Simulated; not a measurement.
# The cost of calculations on AlPNH6

AlPNH6 (SMILES [NH2+]1[AlH2-][PH2+]1) has 9 atoms, and is taken here with a charge of +1 and with spin multiplicity 1. A run at the r²SCAN-D4/def2-SVP level (80 basis functions) finished in 1.4 s, on 2 threads of an Arm Neoverse V1. Every run below took under ten seconds.

Neighbour distances include: Al–P 2.50 Å, P–N 1.82 Å, Al–N 2.02 Å, P–H 1.40 Å. Single points, computed with an electronic-structure code. Each run used 2 threads of an Arm Neoverse V1.
- r²SCAN-D4 (def2-SVP, 80 functions; no search from other starts): 1.4 s; energy −641.56503 hartree
- HF (STO-3G, 29 functions): 0.10 s; energy −633.04306 hartree

No cost ratio is given, since the runs differ in settings.

The r²SCAN-D4/def2-SVP run was launched with `dft run input.yaml --threads 2 --pin off --max-ram 4350MiB --events-out events.jsonl --progress --plain --runs-dir runs`.

Each time is the wall time of a single run on a shared host, where other jobs can slow it. The program was a development build of December 2026, and later builds may differ in speed. Unless noted, its times include a search for a lower state from other starts. Results belong to these settings; their convergence is not shown here.
